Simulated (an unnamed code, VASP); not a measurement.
# Timings for Si24CO46: PBE, HSE06 and more

The system is a supercell of composition Si24CO46 with a charge of +1 per cell. A run at the HSE06 level (71 atoms, 1×1×1 k mesh) finished in 67 s in the unnamed code, on 8 threads of an Intel Xeon 6975P-C (Granite Rapids), building on an earlier run.

Cell: 71 atoms, edges of 10.042, 10.042 and 11.019 Å, angles of 90°, 90° and 120°, 13.55 Å³ per atom. Single points with forces, run with the unnamed code. Settings: a 1×1×1 k mesh; spin-polarised; total moment held. Each run used 8 threads of an Intel Xeon 6975P-C (Granite Rapids).
- PBE (plane waves to 420 eV with PAW (an earlier set); started from an earlier run): 2.4 s; gap 1.47 eV, largest force 0.027 eV/Å, net moment 1.00 μB
- r²SCAN (plane waves to 500 eV with PAW (an earlier set)): 13 s; gap 2.24 eV, largest force 0.544 eV/Å, net moment 1.00 μB
- HSE06 (plane waves to 420 eV with PAW (an earlier set); started from an earlier run; also populations, field gradients and analysis of states): 67 s; gap 2.75 eV, largest force 0.680 eV/Å, net moment 1.00 μB

No ratio to PBE is drawn for r²SCAN or HSE06, since the runs differ in settings. From PBE to HSE06 the gap goes from 1.47 to 2.75 eV.

The cell is the same as above. Single points with forces, stress and populations, run with VASP 6.6.1. Settings: a 1×1×1 k mesh; spin-polarised; total moment held.
- PBE (plane waves to 520 eV with PAW (C, O, Si)): largest force 0.065 eV/Å, net moment 1.00 μB
- r²SCAN (plane waves to 580 eV with PAW (C, O, Si)): largest force 0.468 eV/Å, net moment 1.00 μB

The HSE06 run was launched with `dft run input.yaml --threads 8 --pin off --max-ram 19783MiB --backend cpu --events-out ev --progress --plain --runs-dir out`.

Each time is the wall time of a single run on a host shared with other jobs, which makes it rough. The times of the unnamed code are those of a development build of December 2026. With spin, its times can include a search for a lower state. Gaps lie between the cell's highest filled and lowest empty level on the k mesh. The 1×1×1 mesh is coarse, and a denser one would cost more. Results belong to these settings; their convergence is not shown here.
